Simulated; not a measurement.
# How long does CCSD(T) take for WTe2?

WTe2 has 3 atoms, and is taken here with a charge of +1 and with spin multiplicity 4, which need not be its ground state. A run at the CCSD(T)/def2-SVP level (84 basis functions) finished in 11 s, on 4 threads of an Arm Neoverse V1, building on an earlier run. Every run below took under a minute.

Neighbour distances: W–Te 2.46 Å. Single points, run with an electronic-structure code. Settings: unrestricted; no search from other starts; core potential; started from an earlier run. Hardware for each run: 4 threads of an Arm Neoverse V1.

| Method | Basis | Energy (hartree) | Correlation energy (hartree) | Wall time | Notes |
| --- | --- | --- | --- | --- | --- |
| LDA | def2-TZVP (140 functions) | −601.98217 | – | 1.6 s |  |
| PBE-D4 | def2-TZVP (140 functions) | −602.90734 | – | 4.2 s |  |
| r²SCAN-D4 | def2-TZVP (140 functions) | −603.11351 | – | 15 s |  |
| HF | def2-TZVP (140 functions) | −600.17161 | – | 17 s |  |
| B3LYP-D4 | def2-TZVP (140 functions) | −603.06444 | – | 8.5 s |  |
| PBE0-D4 | def2-TZVP (140 functions) | −602.87430 | – | 9.5 s |  |
| ωB97X-V | def2-TZVP (140 functions) | −602.75488 | – | 37 s |  |
| MP2 | def2-TZVP (140 functions) | −601.32403 | −1.15241 | 17 s | 8 frozen orbitals |
| RPA@PBE | def2-TZVP (140 functions) | −601.68730 | −1.61002 | 6.0 s | 8 frozen orbitals |
| CCSD(T) | def2-SVP (84 functions) | −600.63765 | −0.53463 | 11 s | 8 frozen orbitals |

No ratio to PBE-D4/def2-TZVP is drawn for the higher levels, because of different settings or a start from an earlier run. ⟨S²⟩ of the unrestricted determinant reaches 5.27, against 3.75 for a pure spin state. The T1 diagnostic reaches 0.050, so coupled cluster is less dependable here than usual.

The CCSD(T)/def2-SVP run was launched with `dft run in.yaml --threads 4 --pin off --events-out ev --progress --plain --max-ram 3916MiB`.

Each time is the wall time of a single run on a host shared with other jobs, which makes it rough. The times of the program are those of a development build of December 2026. The results hold for the settings shown, and need not be converged.
